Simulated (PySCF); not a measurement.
# How long does B3LYP take for C7H10OSSi?

C7H10OSSi (SMILES C#CC1=C(S(C)=O)C[SiH2]C1) has 20 atoms, and is taken here as neutral and with spin multiplicity 1. A run at the B3LYP/def2-SVP level (198 basis functions) took 18 s in PySCF, on 1 thread of an AMD EPYC 7B13 (Zen 3).

Neighbour distances include: S–O 1.46 Å, C–S 1.82 to 1.85 Å, Si–C 1.91 Å, C–C 1.20 to 1.51 Å. NMR calculation, computed with PySCF 2.14.0 (with in-house routines). Settings: pcSseg-1 (234 functions); density fitting. B97-2 took 43 s on 1 thread of an AMD EPYC 7B13 (Zen 3). Result: mean C shielding 105.3 ppm, mean H shielding 29.06 ppm, HOMO–LUMO gap 4.97 eV.

The geometry is the same as above. Single point, run with PySCF 2.14.0 (with in-house routines). Settings: def2-SVP (198 functions); density fitting. B3LYP took 18 s on 1 thread of an AMD EPYC 7B13 (Zen 3). Result: energy −1035.08424 hartree, HOMO–LUMO gap 4.80 eV, dipole 3.53 D.

Times are wall-clock times, each measured once on a host shared with other jobs, which makes it rough. The results hold for the settings shown, and need not be converged.
